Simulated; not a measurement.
# HTeF: results and run times by method

HTeF (SMILES F[TeH]) has 3 atoms, and is taken here as neutral and with spin multiplicity 1. A run at the CCSD(T)/def2-TZVPP level (95 basis functions) finished in 5.1 s, on 1 thread of an Arm Neoverse V1.

Neighbour distances: Te–F 1.93 Å, Te–H 1.67 Å. Single points, computed with an electronic-structure code. Settings: core potential. Each one ran with 1 thread of an Arm Neoverse V1.

| Method | Basis | Energy (hartree) | Correlation energy (hartree) | HOMO–LUMO gap (eV) | Dipole (D) | Wall time | Notes |
| --- | --- | --- | --- | --- | --- | --- | --- |
| PBE0 | def2-TZVPD (108 functions) | −368.41186 | – | 4.07 | 2.23 | 2.3 s | also forces |
| CCSD(T) | def2-TZVPP (95 functions) | −367.76517 | −0.71731 | – | – | 5.1 s | 5 frozen orbitals |

No cost ratio is given, since the runs differ in settings.

Another geometry was used too. Neighbour distances: Te–F 1.99 Å, Te–H 1.63 Å. Single point, run with an electronic-structure code. Settings: def2-SVP (45 functions); no search from other starts; core potential. r²SCAN-D4 took 1.1 s on 1 thread of an Arm Neoverse V1. Result: energy −368.40740 hartree.

The CCSD(T)/def2-TZVPP run was launched with `dft run input.yaml --threads 1 --pin off --max-ram 2610MiB --events-out events.jsonl --progress --plain --runs-dir runs`.

Each time is the wall time of a single run on a shared host, where other jobs can slow it. The times of the program are those of a development build of December 2026. Unless noted, its times include a search for a lower state from other starts. The results hold for the settings shown, and need not be converged.
